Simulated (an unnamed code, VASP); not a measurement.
# Ge2TeS: results and run times by method

The system is a crystal of composition Ge2TeS. A run at the G₀W₀@PBE level (4 atoms, 4×4×4 k mesh) needed 24 min in the unnamed code, on 2 threads of an Arm Neoverse V1.

Cell: 4 atoms, space group R-3m, edges of 6.936 Å, angles of 33.8°, 23.05 Å³ per atom. Single points, run with the unnamed code. Settings: no spin polarisation.

| Method | Basis | k mesh | Gap (eV) | Pressure (GPa) | Largest force (eV/Å) | Wall time | Hardware | Notes |
| --- | --- | --- | --- | --- | --- | --- | --- | --- |
| PBE | PAW, 420 eV | 8×8×8 | 0.22 | 1.0 | 0.055 | 6.2 s | 2 threads, Arm Neoverse V1 | also forces, stress and bands on a path |
| r²SCAN | PAW, 500 eV | 6×6×6 | 0.28 | 0.0 | 0.000 | 7.2 s | 2 threads, Arm Neoverse V1 | also forces and stress |
| HSE06 | PAW, 420 eV | 4×4×4 | 0.51 | 0.0 | 0.067 | 56 s | 4 threads, Intel Xeon Platinum 8488C (Sapphire Rapids) | also forces, stress and bands on a path |
| G₀W₀@HSE06 | PAW, 420 eV | 4×4×4 | 0.38 | – | – | 13 min | 2 threads, Arm Neoverse V1 | 346 empty bands; screening to 140 eV; contour deformation |
| G₀W₀@LDA | PAW, 420 eV | 4×4×4 | 0.30 | – | – | 7.1 min | 2 threads, Arm Neoverse V1 | 346 empty bands; screening to 140 eV; contour deformation |
| G₀W₀@PBE | PAW, 420 eV | 4×4×4 | 0.33 | – | – | 24 min | 2 threads, Arm Neoverse V1 | 637 empty bands; screening to 210 eV; contour deformation |

No ratio to PBE is drawn for the higher levels, since the runs differ in hardware or settings. The 0.38 eV of G₀W₀@HSE06 is a quasiparticle gap; its starting point has 0.51 eV.

The cell is the same as above. Single points, computed with VASP 6.6.1. Settings: a 4×4×4 k mesh; no spin polarisation.

| Method | Basis | Gap (eV) | Pressure (GPa) | Largest force (eV/Å) | Hardware | Notes |
| --- | --- | --- | --- | --- | --- | --- |
| PBE | PAW (Ge_d, S, Te), 520 eV | 0.21 | 1.4 | 0.025 | 1 MPI rank, Intel Xeon 6975P-C (Granite Rapids) | also forces and stress |
| r²SCAN | PAW (Ge_d, S, Te), 520 eV | 0.28 | 0.3 | 0.073 | 1 MPI rank, Intel Xeon 6975P-C (Granite Rapids) | also forces and stress |
| G₀W₀@PBE | PAW (Ge_d_GW, S_GW, Te_GW), 500 eV | 0.23 | – | – | 1 MPI rank, Intel Xeon | 295 bands; screening to 120 eV; PRECFOCK = Fast |

The gap is 0.07 eV wider with r²SCAN than with PBE. The 0.23 eV of G₀W₀@PBE is a quasiparticle gap; its starting point has 0.21 eV. r²SCAN includes a first step with PBE.

Starting cell: 4 atoms, space group R-3m, edges of 6.991 Å, angles of 33.7°, 23.47 Å³ per atom. Relaxation of cell and atoms, run with VASP 6.6.1. Settings: plane waves to 550 eV with PAW (Ge_d, S, Te); a 6×6×6 k mesh; no spin polarisation; r²SCAN with 1 MPI rank on an Intel Xeon. Result: relaxed volume 23.03 Å³/atom, gap 0.27 eV.

r²SCAN includes a first relaxation with PBE.

The G₀W₀@PBE (unnamed code) run was launched with `dft run input.yaml --threads 2 --pin off --max-ram 3686MiB --backend cpu --events-out ev --progress --plain --runs-dir out`.

Times are wall-clock times, each measured once on a shared host, where other jobs can slow it. The times of the unnamed code are those of a development build of December 2026. Gaps are read on the k mesh, which can miss the band edges. The results hold for the settings shown, and need not be converged.
